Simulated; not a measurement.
# What r²SCAN and CCSD(T) cost for CHLiOSi

CHLiOSi has 5 atoms, and is taken here as neutral and with spin multiplicity 1. A run at the CCSD(T)/def2-TZVPP level (137 basis functions) needed 32 s, on 1 thread of an Intel Xeon at 2.5 GHz (Skylake/Cascade Lake).

Neighbour distances include: Si–C 1.80 Å, Li–Si 2.57 Å, C–O 1.32 Å, Li–O 1.73 Å. Single points, computed with an electronic-structure code. Each one ran with 1 thread of an Intel Xeon at 2.5 GHz (Skylake/Cascade Lake).

| Method | Basis | Energy (hartree) | Correlation energy (hartree) | HOMO–LUMO gap (eV) | Dipole (D) | Wall time | Notes |
| --- | --- | --- | --- | --- | --- | --- | --- |
| PBE0 | def2-TZVPD (146 functions) | −410.67591 | – | 2.82 | 4.02 | 11 s | also forces |
| CCSD(T) | def2-TZVPP (137 functions) | −410.26701 | −0.58908 | – | – | 32 s | 7 frozen orbitals |

No ratio is drawn from the two times, since the runs differ in settings.

Another geometry was used too. Neighbour distances include: Si–C 1.78 Å, Li–Si 2.57 Å, C–O 1.34 Å, Li–O 1.68 Å. Single point, run with an electronic-structure code. Settings: def2-SVP (60 functions); no search from other starts. r²SCAN-D4 took 0.90 s on 1 thread of an Intel Xeon 6975P-C (Granite Rapids). Result: energy −410.58699 hartree, HOMO–LUMO gap 0.19 eV.

The CCSD(T)/def2-TZVPP run was launched with `dft run input.yaml --threads 1 --pin off --max-ram 2610MiB --events-out events.jsonl --progress --plain --runs-dir runs`.

Times are wall-clock times, each measured once on a host shared with other jobs, which makes it rough. The program was a development build of December 2026, and later builds may differ in speed. Unless noted, its times include a search for a lower state from other starts. The results hold for the settings shown, and need not be converged.
